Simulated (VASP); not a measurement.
# Pd6 at 2 levels of theory: results, times and hardware

The system is a supercell of composition Pd6. A run at the r²SCAN level (6 atoms, 19×19×6 k mesh) finished in 54 min in VASP, with 2 MPI ranks on an AMD EPYC 7R13 (Zen 3).

Cell: 6 atoms, edges of 2.786, 2.786 and 13.662 Å, angles of 90°, 90° and 120°, 15.30 Å³ per atom. Single point with forces and stress, computed with VASP 6.6.1. Settings: plane waves to 700 eV with PAW (Pd); a 19×19×6 k mesh; no spin polarisation. PBE took 4.0 min with 2 MPI ranks on an Intel Xeon Platinum 8375C (Ice Lake). Result: no gap, pressure 0.0 GPa.

Another structure of this composition: 6 atoms, edges of 2.766, 2.766 and 13.566 Å, angles of 90°, 90° and 120°, 14.98 Å³ per atom. Single point with forces and stress, run with VASP 6.6.1. Settings: plane waves to 520 eV with PAW (Pd); a 19×19×6 k mesh; no spin polarisation. r²SCAN took 54 min with 2 MPI ranks on an AMD EPYC 7R13 (Zen 3). Result: no gap, pressure −0.1 GPa.

The r²SCAN run was launched with `mpirun -np 2 vasp_std > vasp.out`.

Each time is the wall time of a single run on a shared host, where other jobs can slow it. The results hold for the settings shown, and need not be converged.
